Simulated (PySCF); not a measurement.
# How long does PBE0 take for C5H10N2OSi?

C5H10N2OSi (SMILES COCc1cncn1[SiH3]) has 19 atoms, and is taken here as neutral and with spin multiplicity 1. An NMR calculation at the PBE0/pcSseg-1 level (210 basis functions) finished in 83 s in PySCF, on 1 thread of an Arm Neoverse N1.

Neighbour distances include: Si–N 1.79 Å, C–O 1.40 to 1.41 Å, C–N 1.31 to 1.39 Å, C–C 1.37 to 1.49 Å. NMR calculations, run with PySCF 2.14.0 (with in-house routines). Settings: pcSseg-1 (210 functions); density fitting. Each one ran with 1 thread of an Arm Neoverse N1.
- CAM-B3LYP: 85 s; mean C shielding 71.9 ppm, mean H shielding 26.62 ppm, HOMO–LUMO gap 9.19 eV
- PBE0 (also field gradients and fields on a grid): 83 s; mean C shielding 76.2 ppm, mean H shielding 26.51 ppm, HOMO–LUMO gap 6.83 eV

No cost ratio is given, since the runs differ in settings.

Each time is the wall time of a single run on a host shared with other jobs, which makes it rough. The results hold for the settings shown, and need not be converged.
